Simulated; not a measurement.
# C4H5N at 2 levels of theory: results, times and hardware

C4H5N has 10 atoms, and is taken here with a charge of −1 and with spin multiplicity 2. A run at the PBE-QIDH/def2-SVP level (95 basis functions) took 7.5 s, on 2 threads of an Arm Neoverse V2.

Neighbour distances: C–N 1.27 to 1.33 Å, C–C 1.21 to 1.48 Å, C–H 1.06 to 1.09 Å. Single points, computed with an electronic-structure code. Settings: def2-SVP (95 functions); unrestricted. Hardware for each run: 2 threads of an Arm Neoverse V2.

| Method | Energy (hartree) | Wall time | Notes |
| --- | --- | --- | --- |
| r²SCANh | −209.76164 | 4.2 s | also forces |
| PBE-QIDH | −209.54768 | 7.5 s | 5 frozen orbitals |

No ratio is drawn from the two times, since the runs differ in settings.

The PBE-QIDH run was launched with `dft run in.yaml --threads 2 --pin off --events-out ev --progress --plain --max-ram 4352MiB`.

Each time is the wall time of a single run on a shared host, where other jobs can slow it. The times of the program are those of a development build of December 2026. Unless noted, its times include a search for a lower state from other starts. The results hold for the settings shown, and need not be converged.
